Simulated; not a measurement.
# The cost of calculations on GeSiHSBr

GeSiHSBr (SMILES [S]=[Ge]=[SiH]Br) has 5 atoms, and is taken here as neutral and with spin multiplicity 1. A run at the r²SCAN-D4/def2-SVP level (105 basis functions) took 7.8 s, on 1 thread of an AMD EPYC (Zen 3). Every run below took under ten seconds.

Neighbour distances: Si–Br 2.27 Å, Ge–S 2.05 Å, Ge–Si 2.52 Å, Si–H 1.49 Å. Single points, computed with an electronic-structure code. Hardware for each run: 1 thread of an AMD EPYC (Zen 3).

| Method | Basis | Energy (hartree) | HOMO–LUMO gap (eV) | Wall time | Notes |
| --- | --- | --- | --- | --- | --- |
| r²SCAN-D4 | def2-SVP (105 functions) | −5338.62373 | 1.53 | 7.8 s | no search from other starts |
| HF | STO-3G (55 functions) | −5275.75469 | – | 2.5 s |  |

No cost ratio is given, since the runs differ in settings.

The r²SCAN-D4/def2-SVP run was launched with `dft run input.yaml --threads 1 --pin off --max-ram 2610MiB --events-out events.jsonl --progress --plain --runs-dir runs`.

Each time is the wall time of a single run on a host shared with other jobs, which makes it rough. The program was a development build of December 2026, and later builds may differ in speed. Unless noted, its times include a search for a lower state from other starts. Results belong to these settings; their convergence is not shown here.
